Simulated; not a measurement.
# Timings for CH7AlBN: r²SCAN, CCSD(T) and more

CH7AlBN (SMILES B[NH2+][Al][CH3]) has 11 atoms, and is taken here with a charge of +1 and with spin multiplicity 2. A run at the CCSD(T)/def2-SVP level (95 basis functions) finished in 13 s, on 2 threads of an Arm Neoverse V1.

Neighbour distances include: Al–N 2.11 Å, Al–C 1.94 Å, B–N 1.47 Å, N–H 1.03 Å. Single points, run with an electronic-structure code. Settings: unrestricted. Hardware for each run: 2 threads of an Arm Neoverse V1.

| Method | Basis | Energy (hartree) | Correlation energy (hartree) | Wall time | Notes |
| --- | --- | --- | --- | --- | --- |
| PBE0 | def2-TZVPD (217 functions) | −363.88344 | – | 8.4 s | also forces |
| MP2 | def2-TZVPP (233 functions) | −363.38241 | −0.54042 | 5.4 s | 8 frozen orbitals |
| CCSD(T) | def2-SVP (95 functions) | −363.12322 | −0.50270 | 13 s | 8 frozen orbitals |

No ratio to PBE0/def2-TZVPD is drawn for MP2/def2-TZVPP or CCSD(T)/def2-SVP, since the runs differ in settings.

Another geometry was used too. Neighbour distances include: Al–N 2.25 Å, Al–C 1.99 Å, B–N 1.46 Å, N–H 1.03 Å. Single point, computed with an electronic-structure code. Settings: def2-SVP (95 functions); unrestricted; no search from other starts. r²SCAN-D4 took 2.9 s on 2 threads of an Arm Neoverse V1. Result: energy −363.79394 hartree.

The CCSD(T)/def2-SVP run was launched with `dft run input.yaml --threads 2 --pin off --max-ram 4350MiB --events-out events.jsonl --progress --plain --runs-dir runs`.

Times are wall-clock times, each measured once on a shared host, where other jobs can slow it. The program was a development build of December 2026, and later builds may differ in speed. Unless noted, its times include a search for a lower state from other starts. Results belong to these settings; their convergence is not shown here.
